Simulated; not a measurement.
# The cost of calculations on AlNHOBr

AlNHOBr has 5 atoms, and is taken here as neutral and with spin multiplicity 1. A run at the CCSD(T)/def2-TZVP level (153 basis functions) needed 53 s, on 1 thread of an Intel Xeon Platinum 8488C (Sapphire Rapids).

Neighbour distances: Al–Br 2.22 Å, Al–O 1.82 Å, Al–N 1.74 Å, O–H 0.96 Å. Single points, computed with an electronic-structure code. Each run used 1 thread of an Intel Xeon Platinum 8488C (Sapphire Rapids).
- PBE0 (def2-TZVPD, 186 functions; also forces): 8.1 s; energy −2946.63041 hartree, HOMO–LUMO gap 4.48 eV, dipole 2.98 D
- CCSD(T) (def2-TZVP, 153 functions; 16 frozen orbitals): 53 s; energy −2945.06693 hartree, correlation energy −0.82347 hartree

No ratio is drawn from the two times, since the runs differ in settings.

The CCSD(T)/def2-TZVP run was launched with `dft run input.yaml --threads 1 --pin off --max-ram 2610MiB --events-out events.jsonl --progress --plain --runs-dir runs`.

Each time is the wall time of a single run on a shared host, where other jobs can slow it. The program was a development build of December 2026, and later builds may differ in speed. Unless noted, its times include a search for a lower state from other starts. Results belong to these settings; their convergence is not shown here.
